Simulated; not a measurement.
# Timings for C5H8N2O: r²SCAN, CCSD(T) and more

C5H8N2O (SMILES NC=C1CCN=C1O) has 16 atoms, and is taken here as neutral and with spin multiplicity 1. A run at the CCSD(T)/def2-SVP level (152 basis functions) took 76 s, on 2 threads of an Intel Xeon Platinum 8259CL (Cascade Lake).

Neighbour distances include: C–O 1.35 Å, C–N 1.28 to 1.46 Å, C–C 1.36 to 1.56 Å, O–H 0.97 Å. Single points, run with an electronic-structure code. Hardware for each run: 2 threads of an Intel Xeon Platinum 8259CL (Cascade Lake).

| Method | Basis | Energy (hartree) | Correlation energy (hartree) | Wall time | Notes |
| --- | --- | --- | --- | --- | --- |
| MP2 | def2-TZVPP (360 functions) | −379.34013 | −1.45463 | 29 s | 8 frozen orbitals |
| CCSD(T) | def2-SVP (152 functions) | −378.73216 | −1.27808 | 76 s | 8 frozen orbitals |

No cost ratio is given, since the runs differ in settings.

Another geometry was used too. Neighbour distances include: C–O 1.35 Å, C–N 1.28 to 1.44 Å, C–C 1.34 to 1.55 Å, O–H 0.97 Å. Single point, computed with an electronic-structure code. Settings: def2-SVP (152 functions); no search from other starts. r²SCAN-D4 took 3.3 s on 2 threads of an Intel Xeon Platinum 8259CL (Cascade Lake). Result: energy −379.56991 hartree, HOMO–LUMO gap 3.79 eV.

The CCSD(T)/def2-SVP run was launched with `dft run input.yaml --threads 2 --pin off --max-ram 5220MiB --events-out events.jsonl --progress --plain --runs-dir runs`.

Times are wall-clock times, each measured once on a shared host, where other jobs can slow it. The times of the program are those of a development build of December 2026. Unless noted, its times include a search for a lower state from other starts. Results belong to these settings; their convergence is not shown here.
